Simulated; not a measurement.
# CHNSi at 6 levels of theory: results, times and hardware

CHNSi has 4 atoms, and is taken here as neutral and with spin multiplicity 1. A run at the CCSD(T)/def2-TZVPP level (118 basis functions) took 7.5 s, on 2 threads of an Arm Neoverse N1.

Neighbour distances: Si–N 1.80 Å, Si–C 1.80 Å, C–N 1.28 Å, C–H 1.09 Å. Single points, run with an electronic-structure code. Settings: def2-TZVPP (118 functions). Each one ran with 2 threads of an Arm Neoverse N1.

| Method | Energy (hartree) | Correlation energy (hartree) | HOMO–LUMO gap (eV) | Wall time | Notes |
| --- | --- | --- | --- | --- | --- |
| PBE-D4 | −382.66204 | – | – | 1.3 s |  |
| r²SCAN-D4 | −382.83297 | – | – | 3.1 s |  |
| B3LYP-D4 | −382.94078 | – | – | 1.6 s |  |
| PBE0-D4 | −382.68459 | – | 4.60 | 1.6 s |  |
| ωB97M-V | −382.87554 | – | – | 5.5 s |  |
| CCSD(T) | −382.27958 | −0.47917 | – | 7.5 s | 7 frozen orbitals |

At the same numerical settings on the same kind of machine, r²SCAN-D4 took about 2.4 times as long as PBE-D4, ωB97M-V about 4.2 times and CCSD(T) about 5.8 times.

The CCSD(T) run was launched with `dft run in.yaml --threads 2 --pin off --events-out ev --progress --plain --max-ram 4352MiB`.

Times are wall-clock times, each measured once on a shared host, where other jobs can slow it. The times of the program are those of a development build of December 2026. Unless noted, its times include a search for a lower state from other starts. The results hold for the settings shown, and need not be converged.
